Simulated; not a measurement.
RuAsTe: results and run times by method

The system is a crystal of composition RuAsTe. A relaxation of cell and atoms at the r²SCAN+rVV10 level (12 atoms, 4×4×4 k mesh) took 4.1 min, on 4 threads of an Arm Neoverse V1. Every run below took under five minutes.

Starting cell: 12 atoms, space group P2_1/c, edges of 6.342, 6.283 and 6.401 Å, angles of 90°, 113.7° and 90°, 19.46 Å³ per atom. Relaxation of cell and atoms, computed with an electronic-structure code. Settings: plane waves to 500 eV with PAW; a 4×4×4 k mesh; no spin polarisation. r²SCAN+rVV10 took 4.1 min on 4 threads of an Arm Neoverse V1. Result: relaxed volume 19.72 Å³/atom, gap 1.10 eV.

Starting cell: 12 atoms, space group P2_1/c, edges of 6.392, 6.327 and 6.441 Å, angles of 90°, 113.3° and 90°, 19.94 Å³ per atom. Relaxation of cell and atoms, run with an electronic-structure code. Settings: plane waves to 420 eV with PAW; a 6×4×6 k mesh; no spin polarisation. PBE took 4.7 min on 4 threads of an Intel Xeon at 2.5 GHz (Skylake/Cascade Lake). Result: relaxed volume 20.24 Å³/atom, gap 0.80 eV.

The r²SCAN+rVV10 run was launched with:
    dft run input.yaml --threads 4 --pin off --max-ram 4608MiB --backend cpu --events-out ev --progress --plain --runs-dir out

Each time is the wall time of a single run on a host shared with other jobs, which makes it rough. The program was a development build of December 2026, and later builds may differ in speed. Gaps are read on the k mesh, which can miss the band edges. Results belong to these settings; their convergence is not shown here.
